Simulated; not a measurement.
# How long does r²SCAN take for MnAs?

The system is a crystal of composition MnAs. A relaxation of cell and atoms at the r²SCAN level (8 atoms, 8×12×7 k mesh) finished in 7.8 min, on 4 threads of an Intel Xeon Platinum 8259CL (Cascade Lake).

Starting cell: 8 atoms, space group Pnma, edges of 5.557, 3.423 and 6.035 Å, angles of 90°, 14.35 Å³ per atom. Relaxations of cell and atoms, computed with an electronic-structure code.

| Method | Basis | k mesh | Relaxed volume (Å³/atom) | Gap (eV) | Net moment (μB) | Wall time | Hardware | Notes |
| --- | --- | --- | --- | --- | --- | --- | --- | --- |
| PBE | PAW, 420 eV | 8×12×6 | 14.26 | none | 7.23 | 14 min | 1 thread, Intel Xeon Platinum 8488C (Sapphire Rapids) | spin-polarised; also populations |
| r²SCAN | PAW, 500 eV | 8×12×7 | 13.21 | none | – | 7.8 min | 4 threads, Intel Xeon Platinum 8259CL (Cascade Lake) | no spin polarisation |

No ratio is drawn from the two times, since the runs differ in hardware and settings.

The r²SCAN run was launched with `dft run input.yaml --threads 4 --pin off --max-ram 12288MiB --backend cpu --events-out ev --progress --plain --runs-dir out`.

Times are wall-clock times, each measured once on a shared host, where other jobs can slow it. The times of the program are those of a development build of December 2026. With spin, its times can include a search for a lower state. Results belong to these settings; their convergence is not shown here.
